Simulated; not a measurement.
# How long does r²SCAN take for BeCrRu2?

The system is a crystal of composition BeCrRu2. A relaxation of cell and atoms at the r²SCAN level (4 atoms, 14×14×14 k mesh) needed 79 s, on 1 thread of an Arm Neoverse V1. Every run below took under five minutes.

Starting cell: 4 atoms, space group Fm-3m, edges of 4.074 Å, angles of 60°, 11.95 Å³ per atom. Relaxation of cell and atoms, computed with an electronic-structure code. Settings: plane waves to 500 eV with PAW; a 14×14×14 k mesh; no spin polarisation. r²SCAN took 79 s on 1 thread of an Arm Neoverse V1. Result: relaxed volume 11.75 Å³/atom, no gap.

Starting cell: 4 atoms, space group Fm-3m, edges of 4.056 Å, angles of 60°, 11.80 Å³ per atom. Relaxation of cell and atoms, run with an electronic-structure code. Settings: plane waves to 420 eV with PAW; a 6×6×6 k mesh; no spin polarisation. PBE took 6.4 s on 1 thread of an Arm Neoverse V1. Result: relaxed volume 11.95 Å³/atom, no gap.

The r²SCAN run was launched with `dft run input.yaml --threads 1 --pin off --max-ram 2560MiB --backend cpu --events-out ev --progress --plain --runs-dir out`.

Times are wall-clock times, each measured once on a host shared with other jobs, which makes it rough. The times of the program are those of a development build of December 2026. Results belong to these settings; their convergence is not shown here.
